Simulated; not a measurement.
# Timings for CH6B7O: BLYP, RPA@PBE and more

CH6B7O has 15 atoms, and is taken here with a charge of −1 and with spin multiplicity 1. A run at the RPA@PBE/def2-SVPD level (231 basis functions) finished in 5.5 s, on 4 threads of an Intel Xeon 6975P-C (Granite Rapids), building on an earlier run.

Neighbour distances: C–O 1.17 Å, B–C 1.48 Å, B–B 1.69 to 1.83 Å, B–H 1.21 to 1.22 Å. Single points, computed with an electronic-structure code. Settings: no search from other starts; started from an earlier run. Hardware for each run: 4 threads of an Intel Xeon 6975P-C (Granite Rapids).

| Method | Basis | Energy (hartree) | Correlation energy (hartree) | HOMO–LUMO gap (eV) | Wall time | Notes |
| --- | --- | --- | --- | --- | --- | --- |
| BLYP-D4 | def2-TZVPD (390 functions) | −290.98821 | – | 2.45 | 4.4 s |  |
| revPBE-D4 | def2-TZVPD (390 functions) | −291.08443 | – | 2.43 | 4.0 s |  |
| r²SCAN-D4 | def2-TZVPD (390 functions) | −290.93741 | – | 2.74 | 6.5 s |  |
| PBE0-D4 | def2-TZVPD (390 functions) | −290.74721 | – | 4.30 | 8.5 s |  |
| B2PLYP | def2-TZVPD (390 functions) | −290.81341 | – | – | 16 s | 9 frozen orbitals |
| MP2 | def2-SVPD (231 functions) | −289.83249 | −1.02621 | – | 3.4 s | 9 frozen orbitals |
| RPA@PBE | def2-SVPD (231 functions) | −290.36562 | −1.62577 | – | 5.5 s | 9 frozen orbitals |

No ratio to BLYP-D4/def2-TZVPD is drawn for the higher levels, because of different settings or a start from an earlier run.

The RPA@PBE/def2-SVPD run was launched with `dft run in.yaml --threads 4 --pin off --events-out ev --progress --plain --max-ram 4787MiB`.

Times are wall-clock times, each measured once on a host shared with other jobs, which makes it rough. The program was a development build of December 2026, and later builds may differ in speed. The results hold for the settings shown, and need not be converged.
